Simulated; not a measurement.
# Timings for C2H5GaO: LDA, CCSD(T) and more

C2H5GaO (SMILES [CH2]1O[CH2][GaH]1) has 9 atoms, and is taken here as neutral and with spin multiplicity 1. A run at the CCSD(T)/def2-TZVPP level (211 basis functions) finished in 40 s, on 2 threads of an Intel Xeon 6975P-C (Granite Rapids).

Neighbour distances: Ga–C 2.00 Å, C–O 1.43 Å, Ga–H 1.56 Å, C–H 1.10 Å. Single points, computed with an electronic-structure code. Each run used 2 threads of an Intel Xeon 6975P-C (Granite Rapids).

| Method | Basis | Energy (hartree) | Correlation energy (hartree) | HOMO–LUMO gap (eV) | Dipole (D) | Wall time | Notes |
| --- | --- | --- | --- | --- | --- | --- | --- |
| LDA | def2-TZVPP (211 functions) | −2074.98253 | – | 3.17 | – | 1.0 s |  |
| BLYP-D4 | def2-TZVPP (211 functions) | −2079.31769 | – | 3.26 | – | 1.6 s |  |
| B97M-V | def2-TZVPP (211 functions) | −2078.89557 | – | 3.82 | – | 6.5 s |  |
| r²SCAN-D4 | def2-TZVPP (211 functions) | −2079.19072 | – | 3.87 | 1.75 | 3.2 s | also forces |
| HSE06-D4 | def2-TZVPP (211 functions) | −2078.85269 | – | 4.88 | – | 2.5 s |  |
| PBE0-D4 | def2-TZVPP (211 functions) | −2078.86164 | – | 5.65 | – | 2.9 s |  |
| r²SCAN0-D4 | def2-TZVPP (211 functions) | −2079.14341 | – | 6.01 | – | 3.6 s |  |
| PBE-QIDH | def2-TZVPP (211 functions) | −2078.49446 | – | – | – | 4.1 s | 12 frozen orbitals |
| MP2 | def2-QZVPP (410 functions) | −2077.87653 | −1.09274 | – | – | 18 s | 12 frozen orbitals |
| RPA@PBE | def2-TZVPP (211 functions) | −2077.95292 | −1.27964 | – | – | 3.9 s | 12 frozen orbitals |
| CCSD(T) | def2-TZVPP (211 functions) | −2077.59480 | −0.85835 | – | – | 40 s | 12 frozen orbitals |

On like hardware and at like settings, PBE-QIDH/def2-TZVPP took about 4.1 times as long as LDA/def2-TZVPP, RPA@PBE/def2-TZVPP about 3.9 times and CCSD(T)/def2-TZVPP about 40 times. No ratio to LDA/def2-TZVPP is drawn for r²SCAN-D4/def2-TZVPP or MP2/def2-QZVPP, since the runs differ in settings.

The CCSD(T)/def2-TZVPP run was launched with `dft run in.yaml --threads 2 --pin off --events-out ev --progress --plain --max-ram 4352MiB`.

Times are wall-clock times, each measured once on a host shared with other jobs, which makes it rough. The program was a development build of December 2026, and later builds may differ in speed. Unless noted, its times include a search for a lower state from other starts. Results belong to these settings; their convergence is not shown here.
